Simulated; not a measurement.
How long does PBE0 take for C3HN3Sn?

C3HN3Sn has 8 atoms, and is taken here with a charge of +1 and with spin multiplicity 2. A run at the PBE0-D3(BJ)/def2-SVPD level (160 basis functions) took 72 s, on 4 threads of an Arm Neoverse V2. Every run below took under five minutes.

Neighbour distances: Sn–C 2.09 Å, C–N 1.15 Å, Sn–H 1.68 Å. Single point with forces, computed with an electronic-structure code. Settings: x2c-TZVPPall (260 functions); unrestricted. CAM-B3LYP-D4 took 78 s on 4 threads of an Arm Neoverse V2. Result: energy −6455.72937 hartree.

Another geometry was used too. Neighbour distances: Sn–C 2.00 Å, C–N 1.11 Å, Sn–H 1.61 Å. The geometry need not be a minimum. Single point with forces, computed with an electronic-structure code. Settings: def2-SVPD (160 functions); unrestricted; core potential. PBE0-D3(BJ) took 72 s on 4 threads of an Arm Neoverse V2. Result: energy −492.36837 hartree.

The PBE0-D3(BJ)/def2-SVPD run was launched with:
    dft run in.yaml --threads 4 --pin off --events-out ev --progress --plain --max-ram 10444MiB

Times are wall-clock times, each measured once on a host shared with other jobs, which makes it rough. The times of the program are those of a development build of December 2026. Unless noted, its times include a search for a lower state from other starts. The results hold for the settings shown, and need not be converged.
